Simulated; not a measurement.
# C6H8N2 at 3 levels of theory: results, times and hardware

C6H8N2 (SMILES Cc1cncc(N)c1) has 16 atoms, and is taken here as neutral and with spin multiplicity 1. A run at the CCSD(T)/def2-SVP level (152 basis functions) finished in 2.0 min, on 2 threads of an Intel Xeon at 2.5 GHz (Skylake/Cascade Lake). Every run below took under five minutes.

Neighbour distances: C–N 1.33 to 1.38 Å, C–C 1.40 to 1.50 Å, N–H 1.01 Å, C–H 1.10 Å. Single points, run with an electronic-structure code. Hardware for each run: 2 threads of an Intel Xeon at 2.5 GHz (Skylake/Cascade Lake).
- MP2 (def2-TZVPP, 360 functions; 8 frozen orbitals): 49 s; energy −342.25885 hartree, correlation energy −1.37271 hartree
- CCSD(T) (def2-SVP, 152 functions; 8 frozen orbitals): 2.0 min; energy −341.73006 hartree, correlation energy −1.22122 hartree

No cost ratio is given, since the runs differ in settings.

Another geometry was used too. Neighbour distances: C–N 1.32 to 1.38 Å, C–C 1.39 to 1.50 Å, N–H 1.01 Å, C–H 1.08 to 1.09 Å. Single point, computed with an electronic-structure code. Settings: def2-SVP (152 functions); no search from other starts. r²SCAN-D4 took 5.7 s on 2 threads of an Intel Xeon at 2.5 GHz (Skylake/Cascade Lake). Result: energy −342.51184 hartree, HOMO–LUMO gap 4.12 eV.

The CCSD(T)/def2-SVP run was launched with `dft run input.yaml --threads 2 --pin off --max-ram 5220MiB --events-out events.jsonl --progress --plain --runs-dir runs`.

Times are wall-clock times, each measured once on a shared host, where other jobs can slow it. The program was a development build of December 2026, and later builds may differ in speed. Unless noted, its times include a search for a lower state from other starts. The results hold for the settings shown, and need not be converged.
